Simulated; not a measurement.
# SiH3TeOCl at 2 levels of theory: results, times and hardware

SiH3TeOCl (SMILES O[SiH](Cl)[TeH]) has 7 atoms, and is taken here as neutral and with spin multiplicity 3, which need not be its ground state. A run at the PBE0/def2-TZVPD level (215 basis functions) needed 77 s, on 1 thread of an Intel Xeon at 2.5 GHz (Skylake/Cascade Lake). Every run below took under five minutes.

Neighbour distances include: Si–Te 2.49 Å, Si–Cl 2.07 Å, Si–O 1.65 Å, Te–H 1.67 Å. Single point, run with an electronic-structure code. Settings: def2-TZVPD (215 functions); unrestricted; core potential. PBE0 took 77 s on 1 thread of an Intel Xeon at 2.5 GHz (Skylake/Cascade Lake). Result: energy −1094.43799 hartree.

Another geometry was used too. Neighbour distances include: Si–Te 2.48 Å, Si–Cl 2.03 Å, Si–O 1.62 Å, Te–H 1.64 Å. Single point, run with an electronic-structure code. Settings: def2-SVP (91 functions); unrestricted; no search from other starts; core potential. r²SCAN-D4 took 13 s on 1 thread of an Intel Xeon at 2.5 GHz (Skylake/Cascade Lake). Result: energy −1094.40835 hartree.

The PBE0/def2-TZVPD run was launched with `dft run input.yaml --threads 1 --pin off --max-ram 2610MiB --events-out events.jsonl --progress --plain --runs-dir runs`.

Times are wall-clock times, each measured once on a shared host, where other jobs can slow it. The program was a development build of December 2026, and later builds may differ in speed. Unless noted, its times include a search for a lower state from other starts. Results belong to these settings; their convergence is not shown here.
